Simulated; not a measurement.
# What r²SCAN and CCSD(T) cost for C5H6NOP

C5H6NOP (SMILES Nc1ccpc(O)c1) has 14 atoms, and is taken here as neutral and with spin multiplicity 1. A run at the CCSD(T)/def2-SVP level (146 basis functions) needed 66 s, on 2 threads of an Arm Neoverse V2. Every run below took under five minutes.

Neighbour distances include: C–P 1.75 to 1.79 Å, C–O 1.36 Å, C–N 1.38 Å, C–C 1.39 to 1.42 Å. Single points, run with an electronic-structure code. Hardware for each run: 2 threads of an Arm Neoverse V2.
- MP2 (def2-TZVPP, 343 functions; 12 frozen orbitals): 21 s; energy −664.37513 hartree, correlation energy −1.38226 hartree
- CCSD(T) (def2-SVP, 146 functions; 12 frozen orbitals): 66 s; energy −663.72097 hartree, correlation energy −1.21322 hartree

No ratio is drawn from the two times, since the runs differ in settings.

Another geometry was used too. Neighbour distances include: C–P 1.73 to 1.75 Å, C–O 1.36 Å, C–N 1.38 Å, C–C 1.37 to 1.40 Å. Single point, computed with an electronic-structure code. Settings: def2-SVP (146 functions); no search from other starts. r²SCAN-D4 took 3.9 s on 2 threads of an Arm Neoverse V2. Result: energy −664.91612 hartree, HOMO–LUMO gap 3.63 eV.

The CCSD(T)/def2-SVP run was launched with `dft run input.yaml --threads 2 --pin off --max-ram 5220MiB --events-out events.jsonl --progress --plain --runs-dir runs`.

Times are wall-clock times, each measured once on a shared host, where other jobs can slow it. The times of the program are those of a development build of December 2026. Unless noted, its times include a search for a lower state from other starts. The results hold for the settings shown, and need not be converged.
